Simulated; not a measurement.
# The cost of calculations on Be32AuTe32

The system is a supercell of composition Be32AuTe32 with a charge of +1 per cell. A run at the HSE06 level (65 atoms, 1×1×1 shifted k mesh) took 24 s, on one NVIDIA GB200 GPU and 8 threads of an Arm Neoverse V2. Every run below took under a minute.

Cell: 65 atoms, edges of 11.209 Å, angles of 90°, 21.67 Å³ per atom. Single point with forces, populations and analysis of states, run with an electronic-structure code. Settings: plane waves to 420 eV with PAW; a 1×1×1 shifted k mesh; no spin polarisation; symmetry off. HSE06 took 24 s on one NVIDIA GB200 GPU and 8 threads of an Arm Neoverse V2. Result: gap 2.22 eV, largest force 0.127 eV/Å.

Starting cell: 65 atoms, edges of 11.209 Å, angles of 90°, 21.67 Å³ per atom. Its atoms' positions may differ from those above. Relaxation of the atoms, computed with an electronic-structure code. Further output: populations. Settings: plane waves to 420 eV with PAW; a 1×1×1 shifted k mesh; no spin polarisation; symmetry off. PBEsol took 4.4 s on one NVIDIA GB200 GPU and 8 threads of an Arm Neoverse V2. Result: gap 1.42 eV.

The HSE06 run was launched with `dft run in.yaml --threads 8 --pin off --max-ram 118750MiB --runs-dir r --events-out ev --progress --plain --backend cuda --devices 0, --max-vram 170GiB`.

Each time is the wall time of a single run on a shared host, where other jobs can slow it. Other jobs may have used the GPU too. The program was a development build of December 2026, and later builds may differ in speed. Gaps lie between the cell's highest filled and lowest empty level on the k mesh. The results hold for the settings shown, and need not be converged.
